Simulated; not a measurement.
C3H4Al at 2 levels of theory: results, times and hardware

C3H4Al (SMILES [CH2-][C-]1[CH2][Al+]1) has 8 atoms, and is taken here with a charge of −1 and with spin multiplicity 1. A run at the CCSD(T)/def2-SVPD level (116 basis functions) took 15 s, on 2 threads of an Intel Xeon at 2.5 GHz (Skylake/Cascade Lake). Every run below took under a minute.

Neighbour distances: Al–C 2.00 to 2.15 Å, C–C 1.36 to 1.45 Å, C–H 1.10 to 1.11 Å. Single points, run with an electronic-structure code. Hardware for each run: 2 threads of an Intel Xeon at 2.5 GHz (Skylake/Cascade Lake).

Method   Basis                        Energy (hartree)  Correlation energy (hartree)  Wall time  Notes
MP2      def2-TZVPPD (227 functions)  −358.38559        −0.57943                      12 s       8 frozen orbitals
CCSD(T)  def2-SVPD (116 functions)    −358.15714        −0.55821                      15 s       8 frozen orbitals

No ratio is drawn from the two times, since the runs differ in settings.

The CCSD(T)/def2-SVPD run was launched with:
    dft run input.yaml --threads 2 --pin off --max-ram 4350MiB --events-out events.jsonl --progress --plain --runs-dir runs

Each time is the wall time of a single run on a host shared with other jobs, which makes it rough. The times of the program are those of a development build of December 2026. Unless noted, its times include a search for a lower state from other starts. Results belong to these settings; their convergence is not shown here.
